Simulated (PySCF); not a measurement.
C3H5O2 at 3 levels of theory: results, times and hardware

C3H5O2 (SMILES C1=[O+]CCO1) has 10 atoms, and is taken here with a charge of +1 and with spin multiplicity 1. A run at the PBE0-D3(BJ)/def2-TZVP level (185 basis functions) needed 5.6 s in PySCF, on 1 thread of an Arm Neoverse V1. Every run below took under a minute.

Neighbour distances: C–O 1.26 to 1.47 Å, C–C 1.53 Å, C–H 1.10 Å. Single points, run with PySCF 2.14.0 (with in-house routines). Settings: def2-TZVP (185 functions); density fitting. Each one ran with 1 thread of an Arm Neoverse V1.

Method       Energy (hartree)  HOMO–LUMO gap (eV)  Wall time
PBE-D3(BJ)   −267.28439        5.23                14 s
HF           −266.08279        15.99               1.6 s
PBE0-D3(BJ)  −267.29250        7.84                5.6 s

At the same numerical settings on the same kind of machine, PBE0-D3(BJ) took about 0.40 times as long as PBE-D3(BJ). A ratio under one can come from fewer iterations or a quieter host.

Each time is the wall time of a single run on a shared host, where other jobs can slow it. Results belong to these settings; their convergence is not shown here.
